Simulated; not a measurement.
# How long does revPBE0 take for CH3FTe?

CH3FTe (SMILES FC[TeH]) has 6 atoms, and is taken here as neutral and with spin multiplicity 3, which need not be its ground state. A run at the revPBE0-D3(BJ)/STO-3G level (40 basis functions) took 2.4 s, on 2 threads of an Intel Xeon Platinum 8488C (Sapphire Rapids). Every run below took under a minute.

Neighbour distances: C–Te 2.14 Å, C–F 1.37 Å, Te–H 1.66 Å, C–H 1.09 Å. Single points with forces, computed with an electronic-structure code. Settings: unrestricted. Hardware for each run: 2 threads of an Intel Xeon Platinum 8488C (Sapphire Rapids).

| Method | Basis | Energy (hartree) | Dipole (D) | Wall time |
| --- | --- | --- | --- | --- |
| revPBE-D3(BJ) | x2c-TZVPPall (164 functions) | −6933.46611 | 1.16 | 19 s |
| revPBE0-D3(BJ) | STO-3G (40 functions) | −6686.73721 | 1.01 | 2.4 s |

No cost ratio is given, since the runs differ in settings.

The revPBE0-D3(BJ)/STO-3G run was launched with `dft run in.yaml --threads 2 --pin off --events-out ev --progress --plain --max-ram 4352MiB`.

Each time is the wall time of a single run on a host shared with other jobs, which makes it rough. The program was a development build of December 2026, and later builds may differ in speed. Unless noted, its times include a search for a lower state from other starts. Results belong to these settings; their convergence is not shown here.
